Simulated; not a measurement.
# In2B2Te3O: results and run times by method

The system is a crystal of composition In2B2Te3O. A run at the r²SCAN level (8 atoms, 8×8×8 k mesh) finished in 1.9 min, on 1 thread of an Intel Xeon 6975P-C (Granite Rapids). Every run below took under ten minutes.

Cell: 8 atoms, space group Fmm2, edges of 8.554, 6.783 and 6.536 Å, angles of 79.9°, 51.3° and 48.8°, 25.48 Å³ per atom. Single points with forces and stress, run with an electronic-structure code. Settings: an 8×8×8 k mesh; no spin polarisation. Each one ran with 1 thread of an Intel Xeon 6975P-C (Granite Rapids).

| Method | Basis | Gap (eV) | Pressure (GPa) | Largest force (eV/Å) | Wall time | Notes |
| --- | --- | --- | --- | --- | --- | --- |
| PBE | PAW, 420 eV | none | 0.0 | 0.003 | 5.2 min | also bands on a path, DOS, Bader charges and populations |
| r²SCAN | PAW, 500 eV | none | −1.0 | 0.333 | 1.9 min |  |

No cost ratio is given, since the runs differ in settings.

The r²SCAN run was launched with `dft run input.yaml --threads 1 --pin off --max-ram 2560MiB --backend cpu --events-out ev --progress --plain --runs-dir out`.

Each time is the wall time of a single run on a shared host, where other jobs can slow it. The program was a development build of December 2026, and later builds may differ in speed. The results hold for the settings shown, and need not be converged.
